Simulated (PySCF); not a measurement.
# Timings for C2H11N3Si2: KT2 and PBE0

C2H11N3Si2 has 18 atoms, and is taken here as neutral and with spin multiplicity 1. An NMR calculation at the PBE0/pcSseg-1 level (188 basis functions) took 27 s in PySCF, on 1 thread of an Arm Neoverse V1. Every run below took under a minute.

Neighbour distances include: Si–Si 2.56 Å, Si–N 1.72 to 1.75 Å, C–N 1.44 Å, Si–H 1.49 to 1.50 Å. NMR calculations, computed with PySCF 2.14.0 (with in-house routines). Settings: pcSseg-1 (188 functions); density fitting. Each run used 1 thread of an Arm Neoverse V1.
- KT2: 41 s; mean C shielding 145.5 ppm, mean H shielding 28.12 ppm, HOMO–LUMO gap 4.57 eV
- PBE0 (also field gradients): 27 s; mean C shielding 147.6 ppm, mean H shielding 28.36 ppm, HOMO–LUMO gap 6.75 eV

No cost ratio is given, since the runs differ in settings.

Each time is the wall time of a single run on a shared host, where other jobs can slow it. Results belong to these settings; their convergence is not shown here.
